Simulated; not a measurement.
# What PBE and HSE06 cost for Zr31AsO63

The system is a supercell of composition Zr31AsO63 with a charge of +1 per cell. A run at the HSE06 level (95 atoms, 1×1×1 k mesh) needed 2.2 min, on 8 threads of an Intel Xeon Platinum 8259CL (Cascade Lake), building on an earlier run.

Cell: 95 atoms, edges of 10.241, 10.241 and 10.568 Å, angles of 90°, 11.67 Å³ per atom. Single points with forces, computed with an electronic-structure code. Settings: no spin polarisation. Each one ran with 8 threads of an Intel Xeon Platinum 8259CL (Cascade Lake).
- PBE (plane waves to 420 eV with PAW (an earlier set); 2×2×2 shifted mesh; started from an earlier run; also populations and analysis of states): 63 s; gap 3.82 eV, largest force 0.054 eV/Å
- r²SCAN (plane waves to 500 eV with PAW (an earlier set); 1×1×1 mesh): 17 s; gap 4.21 eV, largest force 0.618 eV/Å
- HSE06 (plane waves to 420 eV with PAW (an earlier set); 1×1×1 mesh; started from an earlier run; also populations and analysis of states): 2.2 min; gap 5.14 eV, largest force 0.914 eV/Å

No ratio to PBE is drawn for r²SCAN or HSE06, since the runs differ in settings.

The HSE06 run was launched with `dft run input.yaml --threads 8 --pin off --max-ram 19783MiB --backend cpu --events-out ev --progress --plain --runs-dir out`.

Each time is the wall time of a single run on a shared host, where other jobs can slow it. The times of the program are those of a development build of December 2026. Gaps lie between the cell's highest filled and lowest empty level on the k mesh. The results hold for the settings shown, and need not be converged.
